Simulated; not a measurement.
The cost of calculations on NbS4

NbS4 has 5 atoms, and is taken here as neutral and with spin multiplicity 2. A run at the CCSD(T)/def2-SVP level (103 basis functions) needed 23 s, on 4 threads of an Arm Neoverse V2, building on an earlier run. Every run below took under a minute.

Neighbour distances: Nb–S 2.34 to 2.36 Å, S–S 2.11 Å. Single points, computed with an electronic-structure code. Settings: unrestricted; no search from other starts; core potential; started from an earlier run. Each run used 4 threads of an Arm Neoverse V2.

Method      Basis                      Energy (hartree)  Correlation energy (hartree)  Dipole (D)  Wall time  Notes
PBE-D4      def2-TZVP (188 functions)  −1649.28699       –                             1.84        4.6 s      also forces
r²SCAN-D4   def2-TZVP (188 functions)  −1649.84937       –                             –           13 s
HSE06-D4    def2-TZVP (188 functions)  −1649.32889       –                             –           7.0 s
PBE0-D4     def2-TZVP (188 functions)  −1649.35777       –                             –           8.5 s
r²SCANh-D4  def2-TZVP (188 functions)  −1649.81728       –                             –           15 s
CCSD(T)     def2-SVP (103 functions)   −1646.92614       −0.87089                      –           23 s       20 frozen orbitals

No ratio to PBE-D4/def2-TZVP is drawn for the higher levels, since the runs differ in settings.

The CCSD(T)/def2-SVP run was launched with:
    dft run in.yaml --threads 4 --pin off --events-out ev --progress --plain --max-ram 4787MiB

Each time is the wall time of a single run on a host shared with other jobs, which makes it rough. The times of the program are those of a development build of December 2026. The results hold for the settings shown, and need not be converged.
